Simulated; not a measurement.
# Al16O23 at 4 levels of theory: results, times and hardware

The system is a supercell of composition Al16O23 with a charge of −1 per cell. A run at the HSE06 level (39 atoms, 1×1×1 shifted k mesh) needed 34 s, on one NVIDIA H100 GPU and 2 threads of an AMD EPYC 7R13 (Zen 3), building on an earlier run.

Cell: 39 atoms, edges of 5.181, 10.361 and 10.361 Å, angles of 55.3°, 8.98 Å³ per atom. Single points with forces, run with an electronic-structure code. Settings: a 1×1×1 shifted k mesh; spin-polarised; total moment held. Each run used one NVIDIA H100 GPU and 2 threads of an AMD EPYC 7R13 (Zen 3).

| Method | Basis | Gap (eV) | Largest force (eV/Å) | Net moment (μB) | Wall time | Notes |
| --- | --- | --- | --- | --- | --- | --- |
| LDA | PAW (an earlier set), 420 eV | 0.56 | 0.278 | 1.00 | 5.2 s |  |
| PBE | PAW (an earlier set), 550 eV | 0.89 | 0.012 | 1.00 | 3.2 s |  |
| r²SCAN | PAW (an earlier set), 500 eV | 1.54 | 0.183 | 1.00 | 3.7 s |  |
| HSE06 | PAW (an earlier set), 420 eV | 1.99 | 0.239 | 1.00 | 34 s | started from an earlier run; also populations, field gradients and analysis of states |

No ratio to PBE is drawn for r²SCAN or HSE06, since the runs differ in settings. The gap is 1.43 eV wider with HSE06 than with LDA.

Times are wall-clock times, each measured once on a shared host, where other jobs can slow it. Other jobs may have used the GPU too. The times of the program are those of a development build of December 2026. With spin, its times can include a search for a lower state. Gaps lie between the cell's highest filled and lowest empty level on the k mesh. The 1×1×1 mesh is coarse, and a denser one would cost more. The results hold for the settings shown, and need not be converged.
